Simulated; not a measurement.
Timings for SiNH2Te: PBE, CCSD(T) and more

SiNH2Te has 5 atoms, and is taken here with a charge of −1 and with spin multiplicity 1. A run at the CCSD(T)/def2-TZVPPD level (178 basis functions) finished in 1.9 min, on 2 threads of an Arm Neoverse N1. Every run below took under five minutes.

Neighbour distances: N–Te 1.98 Å, Si–N 1.66 Å, Te–H 1.69 Å, Si–H 1.59 Å. Single points, run with an electronic-structure code. Settings: def2-TZVPPD (178 functions); core potential. Hardware for each run: 2 threads of an Arm Neoverse N1.

Method     Energy (hartree)  Correlation energy (hartree)  HOMO–LUMO gap (eV)  Wall time  Notes
PBE-D4     −613.28893        –                             –                   4.1 s
r²SCAN-D4  −613.54455        –                             –                   8.0 s
B3LYP-D4   −613.62036        –                             –                   6.0 s
PBE0-D4    −613.32247        –                             3.86                4.9 s
ωB97M-V    −613.42729        –                             –                   19 s
CCSD(T)    −612.36773        −0.83078                      –                   1.9 min    10 frozen orbitals

With matching settings and hardware, r²SCAN-D4 took about 1.9 times as long as PBE-D4, ωB97M-V about 4.6 times and CCSD(T) about 28 times.

The CCSD(T) run was launched with:
    dft run in.yaml --threads 2 --pin off --events-out ev --progress --plain --max-ram 4352MiB

Times are wall-clock times, each measured once on a shared host, where other jobs can slow it. The program was a development build of December 2026, and later builds may differ in speed. Unless noted, its times include a search for a lower state from other starts. The results hold for the settings shown, and need not be converged.
